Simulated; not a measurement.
# How long does PBE0 take for C2H4CuN?

C2H4CuN has 8 atoms, and is taken here with a charge of −1 and with spin multiplicity 2. A run at the PBE0-D4/def2-TZVPD level (195 basis functions) finished in 42 s, on 4 threads of an Arm Neoverse V1, building on an earlier run.

Neighbour distances: Cu–C 1.86 Å, C–N 1.17 to 1.41 Å, Cu–H 1.53 Å, C–H 1.10 Å. Single points, run with an electronic-structure code. Settings: def2-TZVPD (195 functions); unrestricted; no search from other starts; started from an earlier run. Each one ran with 4 threads of an Arm Neoverse V1.
- PBE-D4: 14 s; energy −1773.50239 hartree
- r²SCAN-D4: 50 s; energy −1773.81107 hartree
- PBE0-D4: 42 s; energy −1773.48903 hartree

No ratio to PBE-D4 is drawn for r²SCAN-D4 or PBE0-D4, because of a start from an earlier run. The highest filled level lies above zero in at least one run, where the extra charge is then held only by the finite basis.

The PBE0-D4 run was launched with `dft run in.yaml --threads 4 --pin off --events-out ev --progress --plain --max-ram 3916MiB`.

Times are wall-clock times, each measured once on a host shared with other jobs, which makes it rough. The times of the program are those of a development build of December 2026. The results hold for the settings shown, and need not be converged.
